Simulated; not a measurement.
# In3AlN4 at 2 levels of theory: results, times and hardware

The system is a periodic cell of composition In3AlN4. A run at the r²SCAN level (96 atoms, 1×1×1 shifted k mesh) needed 4.8 s, on one NVIDIA GB200 GPU and 8 threads of an Arm Neoverse V2. Every run below took under ten seconds.

Cell: 96 atoms, space group P1, edges of 10.278, 11.847 and 11.091 Å, angles of 90°, 14.07 Å³ per atom. Single point with forces, populations and analysis of states, run with an electronic-structure code. Settings: plane waves to 500 eV with PAW; a 1×1×1 shifted k mesh; no spin polarisation; symmetry off. r²SCAN took 4.8 s on one NVIDIA GB200 GPU and 8 threads of an Arm Neoverse V2. Result: gap 1.86 eV, largest force 0.136 eV/Å.

Starting cell: 96 atoms, space group P1, edges of 10.293, 11.886 and 11.063 Å, angles of 90°, 14.10 Å³ per atom. Relaxation of the atoms and part of the cell, computed with an electronic-structure code. Further output: populations. Settings: plane waves to 420 eV with PAW; a 1×1×1 shifted k mesh; no spin polarisation; symmetry off. PBEsol took 6.1 s on one NVIDIA GB200 GPU and 8 threads of an Arm Neoverse V2. Result: relaxed volume 14.07 Å³/atom, gap 1.54 eV.

The r²SCAN run was launched with `dft run in.yaml --threads 8 --pin off --max-ram 118750MiB --runs-dir r --events-out ev --progress --plain --backend cuda --devices 0, --max-vram 170GiB`.

Each time is the wall time of a single run on a shared host, where other jobs can slow it. Other jobs may have used the GPU too. The program was a development build of December 2026, and later builds may differ in speed. Gaps are read on the k mesh, which can miss the band edges. Results belong to these settings; their convergence is not shown here.
